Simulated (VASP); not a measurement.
# What PBE and r²SCAN cost for Ta3Au3

The system is a slab of composition Ta3Au3. A run at the r²SCAN level (6 atoms, 9×9×1 k mesh) needed 9.0 min in VASP, with 1 MPI rank on an Intel Xeon. Every run below took under ten minutes.

Cell: 6 atoms, edges of 2.914, 2.914 and 25.247 Å, angles of 90°. Single points with forces and stress, computed with VASP 6.6.1. Settings: a 9×9×1 k mesh; no spin polarisation.

| Method | Basis | Gap (eV) | Largest force (eV/Å) | Wall time | Hardware | Notes |
| --- | --- | --- | --- | --- | --- | --- |
| PBE | PAW (Au, Ta_pv), 520 eV | none | 0.711 | 3.5 min | 1 MPI rank, AMD EPYC 9R45 (Zen 5) | also fields on a grid |
| r²SCAN | PAW (Au, Ta_pv), 440 eV | none | 0.705 | 9.0 min | 1 MPI rank, Intel Xeon |  |

No cost ratio is given, since the runs differ in hardware and settings. The forces show that the atoms are well away from equilibrium. The time of r²SCAN includes a first step with PBE, which took 2.9 min.

Each step of the r²SCAN run was launched with `mpirun -np 1 vasp_std > vasp.out`.

Each time is the wall time of a single run on a host shared with other jobs, which makes it rough. Results belong to these settings; their convergence is not shown here.
